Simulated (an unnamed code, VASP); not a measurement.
# What PBE and HSE06 cost for In4Sb3As

The system is a crystal of composition In4Sb3As. A run at the HSE06 level (8 atoms, 6×6×2 k mesh) needed 7.4 min in the unnamed code, on 4 threads of an Arm Neoverse V2.

Cell: 8 atoms, space group P3m1, edges of 4.550, 4.550 and 14.968 Å, angles of 90°, 90° and 120°, 33.54 Å³ per atom. Single points with forces, stress and bands on a path, computed with the unnamed code. Settings: a 6×6×2 k mesh; no spin polarisation. Hardware for each run: 4 threads of an Arm Neoverse V2.
- PBE (plane waves to 420 eV with PAW): 23 s; no gap, pressure 1.5 GPa, largest force 0.084 eV/Å
- r²SCAN (plane waves to 500 eV with PAW; also fields on a grid): 18 s; no gap, pressure 0.0 GPa, largest force 0.001 eV/Å
- HSE06 (plane waves to 420 eV with PAW; also fields on a grid): 7.4 min; no gap, pressure −0.2 GPa, largest force 0.021 eV/Å

No ratio to PBE is drawn for r²SCAN or HSE06, since the runs differ in settings.

Starting cell: 8 atoms, space group P3m1, edges of 4.608, 4.608 and 15.133 Å, angles of 90°, 90° and 120°, 34.78 Å³ per atom. Relaxation of cell and atoms, run with VASP 6.6.1. Settings: plane waves to 600 eV with PAW (As, In_d, Sb); a 6×6×2 k mesh; no spin polarisation; r²SCAN with 1 MPI rank on an Intel Xeon. Result: relaxed volume 33.56 Å³/atom, no gap.

r²SCAN includes a first step with PBE.

The HSE06 run was launched with `dft run input.yaml --threads 4 --pin off --max-ram 6451MiB --backend cpu --events-out ev --progress --plain --runs-dir out`.

Times are wall-clock times, each measured once on a host shared with other jobs, which makes it rough. The times of the unnamed code are those of a development build of December 2026. The results hold for the settings shown, and need not be converged.
